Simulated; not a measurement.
C6H18AlAs at 8 levels of theory: results, times and hardware

C6H18AlAs has 26 atoms, and is taken here as neutral and with spin multiplicity 1. A run at the CCSD(T)/def2-TZVPP level took 51 s, on one NVIDIA H100 GPU and 4 threads of an AMD EPYC 7R13 (Zen 3). Every run below took under a minute.

Neighbour distances include: Al–As 2.68 Å, Al–C 1.99 Å, C–C 1.53 Å, As–H 1.51 Å. Single points, computed with an electronic-structure code. Settings: def2-TZVPP. Each one ran with one NVIDIA H100 GPU and 4 threads of an AMD EPYC 7R13 (Zen 3).

Method     Energy (hartree)  Dipole (D)  Wall time  Notes
PBE-D4     −2717.06058       3.50        3.2 s      also forces
r²SCAN-D4  −2717.68494       3.67        3.0 s      also forces
B3LYP-D4   −2717.99070       3.60        2.6 s      also forces
PBE0-D4    −2717.20010       3.70        2.7 s      also forces
ωB97M-V    −2717.56503       3.69        4.4 s      also forces
PBE-QIDH   −2716.74253       –           3.5 s
MP2        −2715.33364       –           2.3 s
CCSD(T)    −2715.48992       –           51 s

No ratio to PBE-D4 is drawn for the higher levels, because of different settings or a GPU on a shared host.

Times are wall-clock times, each measured once on a host shared with other jobs, which makes it rough. Other jobs may have used the GPU too. The program was a development build of December 2026, and later builds may differ in speed. Unless noted, its times include a search for a lower state from other starts. The results hold for the settings shown, and need not be converged.
